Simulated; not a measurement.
C2H6Cl2Se2Zr at 11 levels of theory: results, times and hardware

C2H6Cl2Se2Zr has 13 atoms, and is taken here as neutral and with spin multiplicity 1. A run at the CCSD(T)/def2-TZVPP level (382 basis functions) finished in 21 s, on one NVIDIA H100 GPU and 4 threads of an AMD EPYC 7R13 (Zen 3). Every run below took under a minute.

Neighbour distances include: Zr–Se 2.52 to 2.53 Å, Zr–Cl 2.33 to 2.35 Å, Zr–C 3.10 Å, C–Se 1.97 Å. Single points, computed with an electronic-structure code. Settings: core potential. Hardware for each run: one NVIDIA H100 GPU and 4 threads of an AMD EPYC 7R13 (Zen 3).

Method      Basis                       Energy (hartree)  Correlation energy (hartree)  HOMO–LUMO gap (eV)  Dipole (D)  Wall time  Notes
BLYP-D4     def2-TZVPP (382 functions)  −5850.73241       –                             2.89                –           4.4 s
revPBE-D4   def2-TZVPP (382 functions)  −5850.19695       –                             2.95                –           2.9 s
B97M-V      def2-TZVPP (382 functions)  −5849.61517       –                             3.38                –           8.0 s
r²SCAN-D4   def2-TZVPP (382 functions)  −5850.61485       –                             3.30                1.90        5.5 s      also forces
HSE06-D4    def2-TZVPP (382 functions)  −5849.72886       –                             4.01                –           5.5 s
PBE0-D4     def2-TZVPP (382 functions)  −5849.74456       –                             4.78                –           5.0 s
r²SCAN0-D4  def2-TZVPP (382 functions)  −5850.54479       –                             5.03                –           5.5 s
PBE-QIDH    def2-TZVPP (382 functions)  −5848.86676       –                             –                   –           5.5 s      30 frozen orbitals
MP2         def2-QZVPP (693 functions)  −5847.25311       −2.36171                      –                   –           7.5 s      30 frozen orbitals
RPA@PBE     def2-TZVPP (382 functions)  −5847.21702       −2.56536                      –                   –           6.5 s      30 frozen orbitals
CCSD(T)     def2-TZVPP (382 functions)  −5846.53023       −1.76603                      –                   –           21 s       30 frozen orbitals

No ratio to BLYP-D4/def2-TZVPP is drawn for the higher levels, because of different settings or a GPU on a shared host.

The CCSD(T)/def2-TZVPP run was launched with:
    dft run in.yaml --threads 4 --pin off --events-out ev --progress --plain --max-ram 66560MiB --backend cuda --devices 0, --max-vram 37GiB

Each time is the wall time of a single run on a shared host, where other jobs can slow it. Other jobs may have used the GPU too. The program was a development build of December 2026, and later builds may differ in speed. Unless noted, its times include a search for a lower state from other starts. Results belong to these settings; their convergence is not shown here.
